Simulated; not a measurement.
# How long does PBE0 take for Cd10H28Te10?

Cd10H28Te10 has 48 atoms, and is taken here with a charge of +1 and with spin multiplicity 2. A run at the PBE0-D4/def2-TZVP level (1068 basis functions) took 39 s, on one NVIDIA H100 GPU and 11 threads of an AMD EPYC 7R13 (Zen 3).

Neighbour distances include: Cd–Te 2.80 to 3.52 Å, Cd–Cd 3.17 to 3.48 Å, Te–H 1.68 to 1.70 Å, Cd–H 1.68 to 2.03 Å. No bond of normal length joins Cd10H22Te10, H2, H2 and H2, which come within 2.83 Å. Single points, computed with an electronic-structure code. Settings: def2-TZVP (1068 functions); unrestricted; no search from other starts; density fitting; core potential. Hardware for each run: one NVIDIA H100 GPU and 11 threads of an AMD EPYC 7R13 (Zen 3).

| Method | Energy (hartree) | Wall time | Notes |
| --- | --- | --- | --- |
| PBE-D4 | −4374.70848 | 21 s | started from an earlier run |
| PBE0-D4 | −4374.80099 | 39 s |  |

No cost ratio is given, since the runs differ in settings.

The PBE0-D4 run was launched with `dft run in.yaml --threads 11 --pin off --events-out ev --progress --plain --max-ram 174080MiB --backend cuda --devices 0, --max-vram 75GiB`.

Times are wall-clock times, each measured once on a shared host, where other jobs can slow it. The program was a development build of December 2026, and later builds may differ in speed. The results hold for the settings shown, and need not be converged.
